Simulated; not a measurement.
# Sb2O4: results and run times by method

Sb2O4 has 6 atoms, and is taken here with a charge of −1 and with spin multiplicity 2. A run at the RPA@PBE/def2-TZVPD level (272 basis functions) finished in 16 s, on 4 threads of an AMD EPYC 7B13 (Zen 3), building on an earlier run. Every run below took under a minute.

Neighbour distances: Sb–Sb 3.47 Å, Sb–O 1.89 to 2.16 Å, O–O 1.45 Å. Single points, computed with an electronic-structure code. Settings: def2-TZVPD (272 functions); unrestricted; no search from other starts; core potential; started from an earlier run. Each run used 4 threads of an AMD EPYC 7B13 (Zen 3).

| Method | Energy (hartree) | Correlation energy (hartree) | Wall time | Notes |
| --- | --- | --- | --- | --- |
| PBE-D4 | −781.29164 | – | 6.0 s | also forces |
| r²SCAN-D4 | −781.61910 | – | 11 s |  |
| PBE0-D4 | −781.25460 | – | 12 s |  |
| r²SCANh-D4 | −781.55964 | – | 18 s |  |
| ωB97M-V | −781.41052 | – | 31 s |  |
| B2PLYP | −780.97440 | – | 17 s | 12 frozen orbitals |
| MP2 | −779.72233 | −1.67550 | 15 s | 12 frozen orbitals |
| RPA@PBE | −780.31591 | −2.40029 | 16 s | 12 frozen orbitals |

No ratio to PBE-D4 is drawn for the higher levels, since the runs differ in settings.

The RPA@PBE run was launched with `dft run in.yaml --threads 4 --pin off --events-out ev --progress --plain --max-ram 4787MiB`.

Times are wall-clock times, each measured once on a host shared with other jobs, which makes it rough. The times of the program are those of a development build of December 2026. Results belong to these settings; their convergence is not shown here.
